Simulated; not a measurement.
# Timings for C8H24N4Ti: PBE and PBE0

C8H24N4Ti has 37 atoms, and is taken here with a charge of −1 and with spin multiplicity 2. A run at the PBE0-D4/def2-TZVP level (561 basis functions) needed 7.0 s, on one NVIDIA H100 GPU and 2 threads of an AMD EPYC 7R13 (Zen 3), building on an earlier run. Every run below took under ten seconds.

Neighbour distances: Ti–N 1.99 to 2.00 Å, C–N 1.43 Å, C–H 1.10 to 1.12 Å. Single points, computed with an electronic-structure code. Settings: def2-TZVP (561 functions); unrestricted; no search from other starts; density fitting; started from an earlier run. Each one ran with one NVIDIA H100 GPU and 2 threads of an AMD EPYC 7R13 (Zen 3).

| Method | Energy (hartree) | Wall time |
| --- | --- | --- |
| PBE-D4 | −1387.16229 | 6.5 s |
| PBE0-D4 | −1387.23565 | 7.0 s |

No ratio is drawn from the two times, because of a start from an earlier run. The highest filled level lies above zero in at least one run, where the extra charge is then held only by the finite basis.

The PBE0-D4 run was launched with `dft run in.yaml --threads 2 --pin off --events-out ev --progress --plain --max-ram 22528MiB --backend cuda --devices 0, --max-vram 18GiB`.

Each time is the wall time of a single run on a host shared with other jobs, which makes it rough. Other jobs may have used the GPU too. The times of the program are those of a development build of December 2026. Results belong to these settings; their convergence is not shown here.
